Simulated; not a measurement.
# InSiSbNH7: results and run times by method

InSiSbNH7 has 11 atoms, and is taken here as neutral and with spin multiplicity 1. A run at the CCSD(T)/def2-TZVPP level (271 basis functions) finished in 9.0 s, on one NVIDIA H100 GPU and 2 threads of an AMD EPYC 7R13 (Zen 3). Every run below took under a minute.

Neighbour distances include: In–Sb 2.78 Å, Si–Sb 2.59 Å, In–Si 3.15 Å, Sb–N 2.08 Å. Single points, computed with an electronic-structure code. Settings: core potential. Hardware for each run: one NVIDIA H100 GPU and 2 threads of an AMD EPYC 7R13 (Zen 3).

| Method | Basis | Energy (hartree) | Correlation energy (hartree) | HOMO–LUMO gap (eV) | Dipole (D) | Wall time | Notes |
| --- | --- | --- | --- | --- | --- | --- | --- |
| BLYP-D4 | def2-TZVPP (271 functions) | −778.76864 | – | 3.20 | – | 9.5 s |  |
| revPBE-D4 | def2-TZVPP (271 functions) | −778.92128 | – | 3.31 | – | 9.5 s |  |
| B97M-V | def2-TZVPP (271 functions) | −778.79467 | – | 3.57 | – | 12 s |  |
| r²SCAN-D4 | def2-TZVPP (271 functions) | −778.98453 | – | 3.72 | 1.39 | 12 s | also forces |
| BHLYP-D4 | def2-TZVPP (271 functions) | −778.70540 | – | 6.49 | – | 11 s |  |
| HSE06-D4 | def2-TZVPP (271 functions) | −778.68722 | – | 4.25 | – | 12 s |  |
| PBE0-D4 | def2-TZVPP (271 functions) | −778.70092 | – | 4.99 | – | 12 s |  |
| PBE-QIDH | def2-TZVPP (271 functions) | −778.19301 | – | – | – | 11 s | 14 frozen orbitals |
| MP2 | def2-QZVPP (501 functions) | −777.42359 | −1.45665 | – | – | 15 s | 14 frozen orbitals |
| RPA@PBE | def2-TZVPP (271 functions) | −777.42334 | −1.54251 | – | – | 11 s | 14 frozen orbitals |
| CCSD(T) | def2-TZVPP (271 functions) | −777.01126 | −1.05956 | – | – | 9.0 s | 14 frozen orbitals |

No ratio to BLYP-D4/def2-TZVPP is drawn for the higher levels, because of different settings or a GPU on a shared host.

The CCSD(T)/def2-TZVPP run was launched with `dft run in.yaml --threads 2 --pin off --events-out ev --progress --plain --max-ram 32768MiB --backend cuda --devices 0, --max-vram 18GiB`.

Times are wall-clock times, each measured once on a host shared with other jobs, which makes it rough. Other jobs may have used the GPU too. The program was a development build of December 2026, and later builds may differ in speed. Unless noted, its times include a search for a lower state from other starts. The results hold for the settings shown, and need not be converged.
